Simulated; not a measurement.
HfNH at 11 levels of theory: results, times and hardware

HfNH has 3 atoms, and is taken here as neutral and with spin multiplicity 3, which need not be its ground state. A run at the CCSDT(Q)/def2-TZVPP level (101 basis functions) needed 1.7 min, on one NVIDIA H100 GPU and 2 threads of an AMD EPYC 7R13 (Zen 3).

Neighbour distances: Hf–N 2.03 Å, N–H 1.02 Å. Single points, computed with an electronic-structure code. Settings: core potential.

Method    Basis                       Energy (hartree)  Correlation energy (hartree)  Wall time  Hardware                                            Notes
PBE       def2-TZVPP (101 functions)  −103.23398        –                             15 s       1 × NVIDIA H100 + 2 threads, AMD EPYC 7R13 (Zen 3)  unrestricted
r²SCAN    def2-TZVPP (101 functions)  −103.26578        –                             21 s       1 × NVIDIA H100 + 2 threads, AMD EPYC 7R13 (Zen 3)  unrestricted
HF        def2-TZVPP (101 functions)  −102.42771        –                             27 s       1 thread, AMD EPYC 7R13 (Zen 3)                     unrestricted
B3LYP     def2-TZVPP (101 functions)  −103.28925        –                             6.5 s      1 × NVIDIA H100 + 2 threads, AMD EPYC 7R13 (Zen 3)  unrestricted
PBE0      def2-TZVPP (101 functions)  −103.18946        –                             9.0 s      1 × NVIDIA H100 + 2 threads, AMD EPYC 7R13 (Zen 3)  unrestricted
ωB97M-V   def2-TZVPP (101 functions)  −103.15711        –                             19 s       1 × NVIDIA H100 + 2 threads, AMD EPYC 7R13 (Zen 3)  unrestricted
B2PLYP    def2-TZVPP (101 functions)  −103.06275        –                             5.5 s      1 × NVIDIA H100 + 2 threads, AMD EPYC 7R13 (Zen 3)  5 frozen orbitals; unrestricted
MP2       def2-SVP (51 functions)     −102.64617        −0.31256                      7.0 s      1 thread, Arm Neoverse N1                           1 frozen orbital; restricted open-shell; density fitting
RPA@PBE   def2-TZVPP (101 functions)  −102.88676        −0.50425                      6.5 s      1 × NVIDIA H100 + 2 threads, AMD EPYC 7R13 (Zen 3)  5 frozen orbitals; unrestricted
CCSD(T)   def2-TZVPP (101 functions)  −102.73446        −0.31996                      30 s       1 × NVIDIA H100 + 2 threads, AMD EPYC 7R13 (Zen 3)  5 frozen orbitals; restricted open-shell
CCSDT(Q)  def2-TZVPP (101 functions)  −102.73537        −0.32086                      1.7 min    1 × NVIDIA H100 + 2 threads, AMD EPYC 7R13 (Zen 3)  5 frozen orbitals; restricted open-shell

No ratio to PBE/def2-TZVPP is drawn for the higher levels, because of different hardware or settings or searches for a lower state. ⟨S²⟩ of the unrestricted determinant reaches 2.45, against 2.00 for a pure spin state. CCSDT(Q)/def2-TZVPP lies 0.91 millihartree below CCSD(T)/def2-TZVPP. The T1 diagnostic reaches 0.051, so coupled cluster is less dependable here than usual.

The CCSDT(Q)/def2-TZVPP run was launched with:
    dft run in.yaml --threads 2 --pin off --events-out ev --progress --plain --max-ram 23808MiB --backend cuda --devices 0, --max-vram 18GiB

Times are wall-clock times, each measured once on a host shared with other jobs, which makes it rough. Other jobs may have used the GPU too. The program was a development build of December 2026, and later builds may differ in speed. Unless noted, its times include a search for a lower state from other starts. The results hold for the settings shown, and need not be converged.
